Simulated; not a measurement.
# Timings for C2H3LiOZn: HF and r²SCAN

C2H3LiOZn has 8 atoms, and is taken here as neutral and with spin multiplicity 1. A run at the r²SCAN-D4/def2-SVP level (97 basis functions) took 1.4 s, on 1 thread of an AMD EPYC 9R45 (Zen 5). Every run below took under ten seconds.

Neighbour distances include: Zn–O 2.31 Å, Li–Zn 2.44 Å, C–O 1.33 Å, C–C 1.33 Å. Single points, computed with an electronic-structure code. Each one ran with 1 thread of an AMD EPYC 9R45 (Zen 5).

| Method | Basis | Energy (hartree) | Wall time | Notes |
| --- | --- | --- | --- | --- |
| r²SCAN-D4 | def2-SVP (97 functions) | −1939.67885 | 1.4 s | no search from other starts |
| HF | STO-3G (41 functions) | −1915.00118 | 0.60 s |  |

No cost ratio is given, since the runs differ in settings.

The r²SCAN-D4/def2-SVP run was launched with `dft run input.yaml --threads 1 --pin off --max-ram 2610MiB --events-out events.jsonl --progress --plain --runs-dir runs`.

Times are wall-clock times, each measured once on a shared host, where other jobs can slow it. The program was a development build of December 2026, and later builds may differ in speed. Unless noted, its times include a search for a lower state from other starts. The results hold for the settings shown, and need not be converged.
